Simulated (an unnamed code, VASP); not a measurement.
# How long does r²SCAN take for CO2?

The system is a crystal of composition CO2. A relaxation of cell and atoms at the r²SCAN+rVV10 level (3 atoms, 12×12×12 k mesh) needed 49 s in the unnamed code, on 2 threads of an Arm Neoverse V1.

Starting cell: 3 atoms, space group I4/mmm, edges of 4.771 Å, angles of 147.1°, 147.1° and 47.2°, 10.64 Å³ per atom. Relaxation of cell and atoms, run with the unnamed code. Settings: plane waves to 500 eV with PAW; a 12×12×12 k mesh; no spin polarisation. r²SCAN+rVV10 took 49 s on 2 threads of an Arm Neoverse V1. Result: relaxed volume 9.34 Å³/atom, gap 0.53 eV.

The cell is the same as at the start above. Single point with forces and stress, computed with VASP 6.6.1. Settings: plane waves to 600 eV with PAW (C, O); a 10×10×10 k mesh; no spin polarisation; PBEsol with 1 MPI rank on an Intel Xeon. Result: gap 0.23 eV, pressure 0.4 GPa, largest force 0.264 eV/Å.

The r²SCAN+rVV10 run was launched with `dft run input.yaml --threads 2 --pin off --max-ram 2211MiB --backend cpu --events-out ev --progress --plain --runs-dir out`.

Each time is the wall time of a single run on a host shared with other jobs, which makes it rough. The unnamed code was a development build of December 2026, and later builds may differ in speed. Gaps are read on the k mesh, which can miss the band edges. The results hold for the settings shown, and need not be converged.
